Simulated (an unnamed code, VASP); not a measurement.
The cost of calculations on Cu3AsTe3

The system is a crystal of composition Cu3AsTe3. A run at the r²SCAN level (7 atoms, 8×8×4 k mesh) took 24 min in VASP, with 1 MPI rank on an Intel Xeon Platinum 8481C (Sapphire Rapids).

Starting cell: 7 atoms, space group P4/mmm, edges of 3.866, 3.866 and 10.203 Å, angles of 90°, 21.79 Å³ per atom. Relaxation of cell and atoms, computed with the unnamed code. Settings: plane waves to 420 eV with PAW; an 8×8×4 k mesh; no spin polarisation; PBE. Result: relaxed volume 21.73 Å³/atom, no gap.

Another cell: 7 atoms, space group P4/mmm, edges of 3.864, 3.864 and 10.189 Å, angles of 90°, 21.73 Å³ per atom. Single point with forces, stress and fields on a grid, computed with VASP 6.6.1. Settings: plane waves to 660 eV with PAW (As, Cu, Te); an 8×8×4 k mesh; no spin polarisation. r²SCAN took 24 min with 1 MPI rank on an Intel Xeon Platinum 8481C (Sapphire Rapids). Result: no gap, pressure −1.3 GPa, largest force 0.083 eV/Å.

The time of r²SCAN includes a first step with PBE, which took 7.2 min.

Each step of the r²SCAN run was launched with:
    mpirun -np 1 vasp_std > vasp.out

Each time is the wall time of a single run on a host shared with other jobs, which makes it rough. The unnamed code was a development build of December 2026. Results belong to these settings; their convergence is not shown here.
